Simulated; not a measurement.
# What PBE and PBE0 cost for C6H12F4Si4

C6H12F4Si4 has 26 atoms, and is taken here with a charge of +1 and with spin multiplicity 2. A run at the PBE0-D4/def2-SVP level (272 basis functions) took 18 s, on 4 threads of an Arm Neoverse V2, building on an earlier run. Every run below took under a minute.

Neighbour distances: Si–F 1.61 Å, Si–C 1.84 to 2.01 Å, C–H 1.10 to 1.11 Å. Single points, run with an electronic-structure code. Settings: def2-SVP (272 functions); unrestricted; no search from other starts; started from an earlier run. Each run used 4 threads of an Arm Neoverse V2.

| Method | Energy (hartree) | Wall time |
| --- | --- | --- |
| PBE-D4 | −1791.16344 | 15 s |
| PBE0-D4 | −1791.31244 | 18 s |

No ratio is drawn from the two times, because of a start from an earlier run.

The PBE0-D4 run was launched with `dft run in.yaml --threads 4 --pin off --events-out ev --progress --plain --max-ram 6963MiB`.

Each time is the wall time of a single run on a host shared with other jobs, which makes it rough. The program was a development build of December 2026, and later builds may differ in speed. The results hold for the settings shown, and need not be converged.
